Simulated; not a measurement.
# How long does CCSD(T) take for C3H5F3OSi?

C3H5F3OSi (SMILES F[Si](F)(F)C1COC1) has 13 atoms, and is taken here as neutral and with spin multiplicity 1. A run at the CCSD(T)/def2-SVP level (141 basis functions) finished in 44 s, on 4 threads of an Arm Neoverse V1. Every run below took under a minute.

Neighbour distances include: Si–F 1.61 Å, Si–C 1.84 Å, C–O 1.43 Å, C–C 1.55 Å. Single points, computed with an electronic-structure code. Hardware for each run: 4 threads of an Arm Neoverse V1.
- MP2 (def2-TZVPP, 329 functions; 12 frozen orbitals): 9.9 s; energy −780.62027 hartree, correlation energy −1.58970 hartree
- CCSD(T) (def2-SVP, 141 functions; 12 frozen orbitals): 44 s; energy −779.60756 hartree, correlation energy −1.30438 hartree

No cost ratio is given, since the runs differ in settings.

Another geometry was used too. Neighbour distances include: Si–F 1.58 to 1.59 Å, Si–C 1.87 Å, C–O 1.42 Å, C–C 1.54 Å. Single point, run with an electronic-structure code. Settings: def2-SVP (141 functions); no search from other starts. r²SCAN-D4 took 2.2 s on 4 threads of an Arm Neoverse V1. Result: energy −780.99609 hartree.

The CCSD(T)/def2-SVP run was launched with `dft run input.yaml --threads 4 --pin off --max-ram 7830MiB --events-out events.jsonl --progress --plain --runs-dir runs`.

Times are wall-clock times, each measured once on a shared host, where other jobs can slow it. The times of the program are those of a development build of December 2026. Unless noted, its times include a search for a lower state from other starts. The results hold for the settings shown, and need not be converged.
